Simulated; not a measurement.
# What PBE and CCSD(T) cost for CH3AlOSi

CH3AlOSi has 7 atoms, and is taken here as neutral and with spin multiplicity 1. A run at the CCSD(T)/def2-TZVPP level (188 basis functions) took 41 s, on 2 threads of an Arm Neoverse V1. Every run below took under a minute.

Neighbour distances include: Al–Si 2.48 Å, Si–O 1.52 Å, Si–C 1.74 Å, Al–C 1.84 Å. Single points, computed with an electronic-structure code. Settings: def2-TZVPP (188 functions). Each run used 2 threads of an Arm Neoverse V1.
- PBE-D4: 2.2 s; energy −646.68223 hartree
- r²SCAN-D4: 4.4 s; energy −646.98003 hartree
- B3LYP-D4: 2.6 s; energy −647.14094 hartree
- PBE0-D4: 2.8 s; energy −646.72553 hartree, HOMO–LUMO gap 5.73 eV
- ωB97M-V: 9.5 s; energy −647.01386 hartree
- CCSD(T) (12 frozen orbitals): 41 s; energy −645.98885 hartree, correlation energy −0.64401 hartree

On like hardware and at like settings, r²SCAN-D4 took about 2.0 times as long as PBE-D4, ωB97M-V about 4.3 times and CCSD(T) about 18 times.

The CCSD(T) run was launched with `dft run in.yaml --threads 2 --pin off --events-out ev --progress --plain --max-ram 4352MiB`.

Times are wall-clock times, each measured once on a shared host, where other jobs can slow it. The times of the program are those of a development build of December 2026. Unless noted, its times include a search for a lower state from other starts. Results belong to these settings; their convergence is not shown here.
